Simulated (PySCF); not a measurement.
# How long does X3LYP take for C7H8N2?

C7H8N2 (SMILES CC#CC(C#N)C=NC) has 17 atoms, and is taken here as neutral and with spin multiplicity 1. An NMR calculation at the X3LYP/pcSseg-1 level (193 basis functions) finished in 29 s in PySCF, on 1 thread of an Arm Neoverse V1. Every run below took under five minutes.

Neighbour distances: C–N 1.14 to 1.43 Å, C–C 1.20 to 1.51 Å, C–H 1.09 to 1.10 Å. NMR calculations, run with PySCF 2.14.0 (with in-house routines). Settings: density fitting. Hardware for each run: 1 thread of an Arm Neoverse V1.
- HCTH407 (6-31++G**, 210 functions; also field gradients, a triplet excitation and fields on a grid): 67 s; mean C shielding 126.2 ppm, mean H shielding 28.19 ppm, HOMO–LUMO gap 4.49 eV
- X3LYP (pcSseg-1, 193 functions): 29 s; mean C shielding 106.6 ppm, mean H shielding 28.22 ppm, HOMO–LUMO gap 6.67 eV

No ratio is drawn from the two times, since the runs differ in settings.

Times are wall-clock times, each measured once on a shared host, where other jobs can slow it. Results belong to these settings; their convergence is not shown here.
